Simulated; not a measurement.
# How long does CCSD(T) take for GeSi3NH11?

GeSi3NH11 (SMILES [SiH3]N([SiH3])[SiH2][GeH3]) has 16 atoms, and is taken here as neutral and with spin multiplicity 1. A run at the CCSD(T)/def2-SVP level (155 basis functions) finished in 2.2 min, on 2 threads of an AMD EPYC (Zen 3). Every run below took under five minutes.

Neighbour distances: Ge–Si 2.40 Å, Si–N 1.76 to 1.77 Å, Ge–H 1.55 Å, Si–H 1.49 Å. Single points, computed with an electronic-structure code. Each run used 2 threads of an AMD EPYC (Zen 3).

| Method | Basis | Energy (hartree) | Correlation energy (hartree) | Wall time | Notes |
| --- | --- | --- | --- | --- | --- |
| MP2 | def2-TZVPP (359 functions) | −3003.99787 | −0.85787 | 63 s | 25 frozen orbitals |
| CCSD(T) | def2-SVP (155 functions) | −3003.30349 | −0.80805 | 2.2 min | 25 frozen orbitals |

No ratio is drawn from the two times, since the runs differ in settings.

Another geometry was used too. Neighbour distances: Ge–Si 2.32 Å, Si–N 1.74 to 1.75 Å, Ge–H 1.50 to 1.51 Å, Si–H 1.46 to 1.47 Å. Single point, computed with an electronic-structure code. Settings: def2-SVP (155 functions); no search from other starts. r²SCAN-D4 took 9.3 s on 2 threads of an AMD EPYC (Zen 3). Result: energy −3006.18913 hartree, HOMO–LUMO gap 5.51 eV.

The CCSD(T)/def2-SVP run was launched with `dft run input.yaml --threads 2 --pin off --max-ram 5220MiB --events-out events.jsonl --progress --plain --runs-dir runs`.

Each time is the wall time of a single run on a shared host, where other jobs can slow it. The program was a development build of December 2026, and later builds may differ in speed. Unless noted, its times include a search for a lower state from other starts. Results belong to these settings; their convergence is not shown here.
